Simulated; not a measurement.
# Timings for SiHO2: PBE, CCSD(T) and more

SiHO2 has 4 atoms, and is taken here with a charge of +1 and with spin multiplicity 3, which need not be its ground state. A run at the CCSD(T)/def2-QZVPP level (214 basis functions) needed 5.0 min, on 4 threads of an Arm Neoverse V2. Every run below took under ten minutes.

Neighbour distances: Si–O 1.52 to 1.63 Å, O–H 0.96 Å. Single points, computed with an electronic-structure code. Settings: unrestricted.

| Method | Basis | Energy (hartree) | Correlation energy (hartree) | Wall time | Hardware | Notes |
| --- | --- | --- | --- | --- | --- | --- |
| BLYP | cc-pVDZ (51 functions) | −440.11597 | – | 5.0 s | 1 thread, Arm Neoverse V2 |  |
| PBE | cc-pVDZ (51 functions) | −439.82516 | – | 4.8 s | 1 thread, Arm Neoverse V2 |  |
| r²SCAN | cc-pVDZ (51 functions) | −440.03294 | – | 8.5 s | 1 thread, Arm Neoverse V2 |  |
| HF | cc-pVDZ (51 functions) | −438.89679 | – | 0.99 s | 1 thread, Arm Neoverse V2 |  |
| B3LYP | cc-pVDZ (51 functions) | −440.14144 | – | 2.2 s | 1 thread, Arm Neoverse V2 |  |
| PBE0 | cc-pVDZ (51 functions) | −439.84515 | – | 2.3 s | 1 thread, Arm Neoverse V2 |  |
| ωB97M-V | cc-pVDZ (51 functions) | −440.06871 | – | 11 s | 1 thread, Arm Neoverse V2 |  |
| B2PLYP | cc-pVDZ (51 functions) | −439.88111 | – | 4.4 s | 1 thread, Arm Neoverse V2 | 7 frozen orbitals |
| MP2 | cc-pVDZ (51 functions) | −439.29070 | −0.39391 | 1.4 s | 1 thread, Arm Neoverse V2 | no frozen orbitals; also forces |
| RPA@PBE | cc-pVDZ (51 functions) | −439.48277 | −0.64983 | 7.5 s | 1 thread, Arm Neoverse V2 | 7 frozen orbitals |
| CCSD(T) | cc-pVDZ (51 functions) | −439.30986 | −0.41307 | 7.5 s | 1 thread, Arm Neoverse V2 | 7 frozen orbitals |
| CCSD(T) | def2-TZVPP (118 functions) | −439.51813 | −0.52266 | 19 s | 1 × NVIDIA H100 + 2 threads, AMD EPYC 7R13 (Zen 3) | 7 frozen orbitals |
| CCSD(T) | def2-QZVPP (214 functions) | −439.57433 | −0.56247 | 5.0 min | 4 threads, Arm Neoverse V2 | 7 frozen orbitals |
| CCSDT(Q) | cc-pVDZ (51 functions) | −439.31247 | −0.41567 | 85 s | 1 thread, Arm Neoverse V2 | 7 frozen orbitals |

No ratio to PBE/cc-pVDZ is drawn for the higher levels, because of different hardware or settings or searches for a lower state. CCSDT(Q)/cc-pVDZ lies 2.61 millihartree below CCSD(T)/cc-pVDZ.

The CCSD(T)/def2-QZVPP run was launched with `dft run in.yaml --threads 4 --pin off --events-out ev --progress --plain --max-ram 9574MiB`.

Each time is the wall time of a single run on a shared host, where other jobs can slow it. Other jobs may have used the GPU too. The times of the program are those of a development build of December 2026. Unless noted, its times include a search for a lower state from other starts. The results hold for the settings shown, and need not be converged.
